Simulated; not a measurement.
# CH6HfO3Se at 11 levels of theory: results, times and hardware

CH6HfO3Se (SMILES C[Se][Hf]([OH])([OH])[OH]) has 12 atoms, and is taken here as neutral and with spin multiplicity 1. A run at the CCSD(T)/def2-SVP level (150 basis functions) needed 15 s, on one NVIDIA H100 GPU and 2 threads of an AMD EPYC 7R13 (Zen 3). Every run below took under a minute.

Neighbour distances include: Hf–Se 2.60 Å, Hf–O 1.92 to 1.93 Å, C–Se 1.97 Å, O–H 0.95 Å. Single points, computed with an electronic-structure code. Settings: core potential. Each one ran with one NVIDIA H100 GPU and 2 threads of an AMD EPYC 7R13 (Zen 3).

| Method | Basis | Energy (hartree) | Correlation energy (hartree) | HOMO–LUMO gap (eV) | Dipole (D) | Wall time | Notes |
| --- | --- | --- | --- | --- | --- | --- | --- |
| LDA | def2-TZVPP (312 functions) | −2711.81061 | – | 3.76 | – | 11 s |  |
| BLYP-D4 | def2-TZVPP (312 functions) | −2717.32105 | – | 3.80 | – | 8.0 s |  |
| B97M-V | def2-TZVPP (312 functions) | −2716.84173 | – | 4.34 | – | 12 s |  |
| r²SCAN-D4 | def2-TZVPP (312 functions) | −2717.22642 | – | 4.33 | 3.25 | 7.0 s | also forces |
| HSE06-D4 | def2-TZVPP (312 functions) | −2716.75090 | – | 5.05 | – | 8.0 s |  |
| LC-ωPBE | def2-TZVPP (312 functions) | −2716.87970 | – | 10.33 | – | 7.5 s |  |
| PBE0-D4 | def2-TZVPP (312 functions) | −2716.76214 | – | 5.82 | – | 11 s |  |
| B2PLYP | def2-TZVPP (312 functions) | −2716.68413 | – | – | – | 11 s | 13 frozen orbitals |
| MP2 | def2-TZVPP (312 functions) | −2715.16053 | −1.50127 | – | – | 6.0 s | 13 frozen orbitals |
| RPA@PBE | def2-TZVPP (312 functions) | −2715.84302 | −2.27704 | – | – | 12 s | 13 frozen orbitals |
| CCSD(T) | def2-SVP (150 functions) | −2714.23950 | −1.22952 | – | – | 15 s | 13 frozen orbitals |

No ratio to LDA/def2-TZVPP is drawn for the higher levels, because of different settings or a GPU on a shared host.

The CCSD(T)/def2-SVP run was launched with `dft run in.yaml --threads 2 --pin off --events-out ev --progress --plain --max-ram 32768MiB --backend cuda --devices 0, --max-vram 18GiB`.

Times are wall-clock times, each measured once on a shared host, where other jobs can slow it. Other jobs may have used the GPU too. The times of the program are those of a development build of December 2026. Unless noted, its times include a search for a lower state from other starts. Results belong to these settings; their convergence is not shown here.
